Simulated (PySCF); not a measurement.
# What CAM-B3LYP and PBE0 cost for C4H9NSSi2

C4H9NSSi2 (SMILES [SiH3]N([SiH3])c1ccsc1) has 17 atoms, and is taken here as neutral and with spin multiplicity 1. An NMR calculation at the PBE0/pcSseg-1 level (202 basis functions) finished in 88 s in PySCF, on 1 thread of an Intel Xeon at 2.5 GHz.

Neighbour distances include: C–S 1.71 to 1.72 Å, Si–N 1.76 Å, C–N 1.41 Å, C–C 1.37 to 1.44 Å. TDDFT calculation with polarisability, computed with PySCF 2.14.0 (with in-house routines). Settings: def2-SVPD (247 functions); density fitting; continuum solvent, chloroform. CAM-B3LYP (6 singlets) took 2.2 min on 1 thread of an Intel Xeon at 2.5 GHz. Result: lowest singlet excitation 5.02 eV, HOMO–LUMO gap 7.92 eV.

The geometry is the same as above. NMR calculation, computed with PySCF 2.14.0 (with in-house routines). Settings: pcSseg-1 (202 functions); density fitting; continuum solvent, cyclohexane. PBE0 took 88 s on 1 thread of an Intel Xeon at 2.5 GHz. Result: mean C shielding 54.9 ppm, mean H shielding 25.72 ppm, HOMO–LUMO gap 5.73 eV.

Each time is the wall time of a single run on a host shared with other jobs, which makes it rough. Results belong to these settings; their convergence is not shown here.
